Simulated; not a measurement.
# CH5FSeSi2 at 2 levels of theory: results, times and hardware

CH5FSeSi2 (SMILES F[SiH]1C[SiH]1[SeH]) has 10 atoms, and is taken here as neutral and with spin multiplicity 3, which need not be its ground state. A run at the PBE0-DH/6-31G* level (106 basis functions) finished in 2.4 s, on 4 threads of an AMD EPYC 9R45 (Zen 5).

Neighbour distances include: Si–Se 2.27 Å, Si–Si 2.24 Å, Si–F 1.60 Å, Si–C 1.87 to 1.91 Å. Single point, computed with an electronic-structure code. Settings: 6-31G* (106 functions); unrestricted. PBE0-DH (21 frozen orbitals) took 2.4 s on 4 threads of an AMD EPYC 9R45 (Zen 5). Result: energy −3120.23878 hartree.

Another geometry was used too. Neighbour distances include: Si–Se 2.18 Å, Si–Si 2.20 Å, Si–F 1.62 Å, Si–C 1.82 to 1.89 Å. The geometry need not be a minimum. Single point, computed with an electronic-structure code. Settings: aug-cc-pVDZ (181 functions); unrestricted. HSE06 took 7.5 s on 4 threads of an AMD EPYC 9R45 (Zen 5). Result: energy −3120.69681 hartree.

The PBE0-DH/6-31G* run was launched with `dft run in.yaml --threads 4 --pin off --events-out ev --progress --plain --max-ram 10444MiB`.

Times are wall-clock times, each measured once on a host shared with other jobs, which makes it rough. The program was a development build of December 2026, and later builds may differ in speed. Unless noted, its times include a search for a lower state from other starts. The results hold for the settings shown, and need not be converged.
